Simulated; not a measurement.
# How long does CCSD(T) take for C2H4BN?

C2H4BN has 8 atoms, and is taken here as neutral and with spin multiplicity 1. A run at the CCSD(T)/def2-TZVPP level (180 basis functions) took 67 s, on 2 threads of an Intel Xeon at 2.5 GHz. Every run below took under five minutes.

Neighbour distances include: C–N 1.48 Å, C–C 1.30 Å, B–C 1.51 to 1.60 Å, N–H 1.02 to 1.03 Å. Single points, run with an electronic-structure code. Settings: def2-TZVPP (180 functions). Each one ran with 2 threads of an Intel Xeon at 2.5 GHz.
- PBE-D4: 4.8 s; energy −157.85933 hartree
- r²SCAN-D4: 6.5 s; energy −157.96456 hartree
- B3LYP-D4: 5.5 s; energy −158.07721 hartree
- PBE0-D4: 5.5 s; energy −157.86991 hartree, HOMO–LUMO gap 2.55 eV
- ωB97M-V: 14 s; energy −157.99623 hartree
- CCSD(T) (4 frozen orbitals): 67 s; energy −157.71100 hartree, correlation energy −0.67448 hartree

At the same numerical settings on the same kind of machine, r²SCAN-D4 took about 1.4 times as long as PBE-D4, ωB97M-V about 2.8 times and CCSD(T) about 14 times.

The CCSD(T) run was launched with `dft run in.yaml --threads 2 --pin off --events-out ev --progress --plain --max-ram 4352MiB`.

Each time is the wall time of a single run on a host shared with other jobs, which makes it rough. The program was a development build of December 2026, and later builds may differ in speed. Unless noted, its times include a search for a lower state from other starts. Results belong to these settings; their convergence is not shown here.
